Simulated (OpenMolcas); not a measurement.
# NH at 11 levels of theory: results, times and hardware

NH has 2 atoms, and is taken here with a charge of +2 and with spin multiplicity 1. A run at the CCSD(T)/6-31G** level (19 basis functions) finished in 2.1 s in OpenMolcas, on 1 thread of an Arm Neoverse V1. Every run below took under ten seconds.

Neighbour distances: N–H 1.09 Å. Single points, run with OpenMolcas 26.06. Settings: 6-31G** (19 functions). Each one ran with 1 thread of an Arm Neoverse V1.

| Method | Energy (hartree) | Correlation energy (hartree) | HOMO–LUMO gap (eV) | Wall time | Notes |
| --- | --- | --- | --- | --- | --- |
| PBE | −53.64366 | – | 1.55 | 3.3 s |  |
| SVWN5 | −53.22485 | – | 1.09 | 2.9 s |  |
| r²SCAN | −53.67195 | – | 2.67 | 3.9 s |  |
| HF | −53.52132 | – | 18.02 | 1.5 s |  |
| B3LYP | −53.71726 | – | 4.98 | 3.3 s |  |
| M06-2X | −53.70770 | – | 9.59 | 3.6 s |  |
| PBE0 | −53.65319 | – | 5.70 | 3.3 s |  |
| B2PLYP | −53.68268 | – | – | 3.3 s | 1 frozen orbital |
| MP2 | −53.59411 | −0.07279 | – | 1.6 s | 1 frozen orbital |
| CISD | −53.62504 | −0.10372 | – | 1.7 s | 1 frozen orbital |
| CCSD(T) | −53.62907 | −0.10775 | – | 2.1 s | 1 frozen orbital |

On like hardware and at like settings, r²SCAN took about 1.2 times as long as PBE, PBE0 about as long and B2PLYP about as long. No ratio to PBE is drawn for MP2, CISD or CCSD(T), because of a very short run. MP2 gives 68 % of the correlation energy of CCSD(T).

The CCSD(T) run was launched with `pymolcas mol.inp > mol.log`.

Times are wall-clock times, each measured once on a shared host, where other jobs can slow it. Results belong to these settings; their convergence is not shown here.
